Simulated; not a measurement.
# C5HClF6O2Sn at 11 levels of theory: results, times and hardware

C5HClF6O2Sn (SMILES FC(F)(F)C1=CC(C(F)(F)F)=[O+][Sn-]([Cl])[O]1) has 16 atoms, and is taken here as neutral and with spin multiplicity 1. A run at the CCSD(T)/def2-TZVPP level (509 basis functions) needed 1.8 min, on one NVIDIA H100 GPU and 11 threads of an AMD EPYC 7R13 (Zen 3). Every run below took under five minutes.

Neighbour distances include: Sn–Cl 2.38 Å, Sn–O 2.19 Å, C–F 1.33 Å, C–O 1.26 Å. Single points, run with an electronic-structure code. Settings: core potential. Each one ran with one NVIDIA H100 GPU and 11 threads of an AMD EPYC 7R13 (Zen 3).

| Method | Basis | Energy (hartree) | Correlation energy (hartree) | HOMO–LUMO gap (eV) | Dipole (D) | Wall time | Notes |
| --- | --- | --- | --- | --- | --- | --- | --- |
| LDA | def2-TZVPP (509 functions) | −1607.34861 | – | 2.87 | – | 2.2 s |  |
| revPBE-D4 | def2-TZVPP (509 functions) | −1615.39991 | – | 3.00 | – | 2.3 s |  |
| B97M-V | def2-TZVPP (509 functions) | −1615.32296 | – | 3.32 | – | 2.9 s |  |
| r²SCAN-D4 | def2-TZVPP (509 functions) | −1615.33707 | – | 3.29 | 2.28 | 2.7 s | also forces |
| HSE06-D4 | def2-TZVPP (509 functions) | −1614.56548 | – | 4.07 | – | 2.4 s |  |
| LC-ωPBE | def2-TZVPP (509 functions) | −1615.02749 | – | 9.42 | – | 2.5 s |  |
| PBE0-D4 | def2-TZVPP (509 functions) | −1614.61485 | – | 4.84 | – | 2.1 s |  |
| PBE-QIDH | def2-TZVPP (509 functions) | −1614.18510 | – | – | – | 3.4 s | 22 frozen orbitals |
| MP2 | def2-QZVPP (923 functions) | −1613.38257 | −3.66251 | – | – | 6.0 s | 22 frozen orbitals |
| RPA@PBE | def2-TZVPP (509 functions) | −1614.22886 | −4.76909 | – | – | 4.1 s | 22 frozen orbitals |
| CCSD(T) | def2-TZVPP (509 functions) | −1612.99207 | −3.32716 | – | – | 1.8 min | 22 frozen orbitals |

No ratio to LDA/def2-TZVPP is drawn for the higher levels, because of different settings or a GPU on a shared host.

The CCSD(T)/def2-TZVPP run was launched with `dft run in.yaml --threads 11 --pin off --events-out ev --progress --plain --max-ram 110592MiB --backend cuda --devices 0, --max-vram 75GiB`.

Each time is the wall time of a single run on a host shared with other jobs, which makes it rough. The program was a development build of December 2026, and later builds may differ in speed. Unless noted, its times include a search for a lower state from other starts. The results hold for the settings shown, and need not be converged.
